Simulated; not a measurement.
What PBE and r²SCAN cost for EuRhSi3

The system is a crystal of composition EuRhSi3. A relaxation of cell and atoms at the r²SCAN level (5 atoms, 10×10×10 k mesh) needed 98 s, on 8 threads of an Arm Neoverse V2. Every run below took under five minutes.

Starting cell: 5 atoms, space group I4mm, edges of 5.789 Å, angles of 137.2°, 137.2° and 62.1°, 17.70 Å³ per atom. Relaxations of cell and atoms, run with an electronic-structure code. Further output: populations. Settings: a 10×10×10 k mesh; spin-polarised.

Method  Basis        Relaxed volume (Å³/atom)  Gap (eV)  Net moment (μB)  Wall time  Hardware                          Notes
PBE     PAW, 420 eV  17.62                     none      6.68             72 s       8 threads, AMD EPYC 7R43 (Zen 3)
PBEsol  PAW, 420 eV  17.01                     none      6.66             54 s       8 threads, AMD EPYC 7R43 (Zen 3)
r²SCAN  PAW, 500 eV  17.45                     none      6.74             98 s       8 threads, Arm Neoverse V2        also fields on a grid

No ratio to PBE is drawn for r²SCAN, since the runs differ in hardware and settings.

The r²SCAN run was launched with:
    dft run input.yaml --threads 8 --pin off --max-ram 14336MiB --backend cpu --events-out ev --progress --plain --runs-dir out

Times are wall-clock times, each measured once on a host shared with other jobs, which makes it rough. The program was a development build of December 2026, and later builds may differ in speed. Some runs may not have reached the lowest state. The results hold for the settings shown, and need not be converged.
